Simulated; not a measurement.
# What PBE and r²SCAN cost for RuCo5Al6

The system is a crystal of composition RuCo5Al6. A run at the r²SCAN level (12 atoms, 14×14×4 k mesh) needed 17 min, on 4 threads of an Intel Xeon Platinum 8259CL (Cascade Lake).

Cell: 12 atoms, space group P4/mmm, edges of 2.885, 2.885 and 17.254 Å, angles of 90°, 11.97 Å³ per atom. Single points with forces, stress, bands on a path, DOS and populations, run with an electronic-structure code. Settings: a 14×14×4 k mesh. Each one ran with 4 threads of an Intel Xeon Platinum 8259CL (Cascade Lake).
- PBE (plane waves to 420 eV with PAW; no spin polarisation; started from an earlier run): 56 s; no gap, pressure 0.0 GPa, largest force 0.002 eV/Å
- r²SCAN (plane waves to 500 eV with PAW; spin-polarised; also fields on a grid): 17 min; no gap, pressure −4.4 GPa, largest force 0.153 eV/Å, net moment 0.02 μB

No cost ratio is given, since the runs differ in settings.

The r²SCAN run was launched with `dft run input.yaml --threads 4 --pin off --max-ram 8192MiB --backend cpu --events-out ev --progress --plain --runs-dir out`.

Each time is the wall time of a single run on a shared host, where other jobs can slow it. The times of the program are those of a development build of December 2026. With spin, its times can include a search for a lower state. Some runs may not have reached the lowest state. Results belong to these settings; their convergence is not shown here.
